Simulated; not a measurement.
# The cost of calculations on Cd16PS15

The system is a supercell of composition Cd16PS15 with a charge of −1 per cell. A run at the HSE06 level (32 atoms, 1×1×1 shifted k mesh) needed 14 s, on one NVIDIA H100 GPU and 2 threads of an AMD EPYC 7R13 (Zen 3), building on an earlier run.

Cell: 32 atoms, edges of 8.328, 8.328 and 13.535 Å, angles of 90°, 90° and 120°, 25.40 Å³ per atom. Single points with forces, run with an electronic-structure code. Settings: a 1×1×1 shifted k mesh; no spin polarisation. Each one ran with one NVIDIA H100 GPU and 2 threads of an AMD EPYC 7R13 (Zen 3).

| Method | Basis | Gap (eV) | Largest force (eV/Å) | Wall time | Notes |
| --- | --- | --- | --- | --- | --- |
| PBE | PAW (an earlier set), 550 eV | 2.65 | 0.015 | 2.5 s |  |
| r²SCAN | PAW (an earlier set), 500 eV | 3.03 | 0.022 | 2.0 s |  |
| HSE06 | PAW (an earlier set), 420 eV | – | 0.036 | 14 s | started from an earlier run; also populations and analysis of states |

No ratio to PBE is drawn for r²SCAN or HSE06, since the runs differ in settings. At one k point in this cell, the results of HSE06 may be off.

Each time is the wall time of a single run on a host shared with other jobs, which makes it rough. Other jobs may have used the GPU too. The program was a development build of December 2026, and later builds may differ in speed. Gaps lie between the cell's highest filled and lowest empty level on the k mesh. The 1×1×1 mesh is coarse, and a denser one would cost more. Results belong to these settings; their convergence is not shown here.
